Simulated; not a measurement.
# The cost of calculations on BPH

BPH (SMILES [B][PH-]) has 3 atoms, and is taken here with a charge of −1 and with spin multiplicity 1. A run at the CCSD(T)/def2-TZVPPD level (102 basis functions) took 11 s, on 1 thread of an Intel Xeon at 2.5 GHz (Skylake/Cascade Lake).

Neighbour distances: B–P 1.79 Å, P–H 1.50 Å. Single points, run with an electronic-structure code. Each run used 1 thread of an Intel Xeon at 2.5 GHz (Skylake/Cascade Lake).

| Method | Basis | Energy (hartree) | Correlation energy (hartree) | HOMO–LUMO gap (eV) | Wall time | Notes |
| --- | --- | --- | --- | --- | --- | --- |
| PBE0 | def2-TZVPD (89 functions) | −366.58103 | – | 4.21 | 3.6 s | also forces |
| CCSD(T) | def2-TZVPPD (102 functions) | −366.22420 | −0.29773 | – | 11 s | 6 frozen orbitals |

No ratio is drawn from the two times, since the runs differ in settings. A busy host probably lengthened the run of CCSD(T)/def2-TZVPPD.

Another geometry was used too. Neighbour distances: B–P 1.77 Å, P–H 1.36 Å. Single point, run with an electronic-structure code. Settings: def2-SVPD (52 functions); no search from other starts. r²SCAN-D4 took 1.4 s on 1 thread of an Intel Xeon at 2.5 GHz (Skylake/Cascade Lake). Result: energy −366.55338 hartree.

The CCSD(T)/def2-TZVPPD run was launched with `dft run input.yaml --threads 1 --pin off --max-ram 2610MiB --events-out events.jsonl --progress --plain --runs-dir runs`.

Times are wall-clock times, each measured once on a host shared with other jobs, which makes it rough. The program was a development build of December 2026, and later builds may differ in speed. Unless noted, its times include a search for a lower state from other starts. The results hold for the settings shown, and need not be converged.
